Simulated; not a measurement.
# CH2NaPSn: results and run times by method

CH2NaPSn has 6 atoms, and is taken here as neutral and with spin multiplicity 1. A run at the r²SCAN-D4/def2-SVP level (83 basis functions) needed 1.9 s, on 2 threads of an Arm Neoverse V2.

Neighbour distances include: Sn–P 2.48 Å, Na–Sn 3.15 Å, Sn–C 2.16 Å, Na–P 3.00 Å. Single points, run with an electronic-structure code. Each run used 2 threads of an Arm Neoverse V2.

| Method | Basis | Energy (hartree) | Wall time | Notes |
| --- | --- | --- | --- | --- |
| r²SCAN-D4 | def2-SVP (83 functions) | −757.00039 | 1.9 s | no search from other starts; core potential |
| HF | STO-3G (52 functions) | −6498.48510 | 0.40 s |  |

No cost ratio is given, since the runs differ in settings.

The r²SCAN-D4/def2-SVP run was launched with `dft run input.yaml --threads 2 --pin off --max-ram 4350MiB --events-out events.jsonl --progress --plain --runs-dir runs`.

Each time is the wall time of a single run on a shared host, where other jobs can slow it. The program was a development build of December 2026, and later builds may differ in speed. Unless noted, its times include a search for a lower state from other starts. Results belong to these settings; their convergence is not shown here.
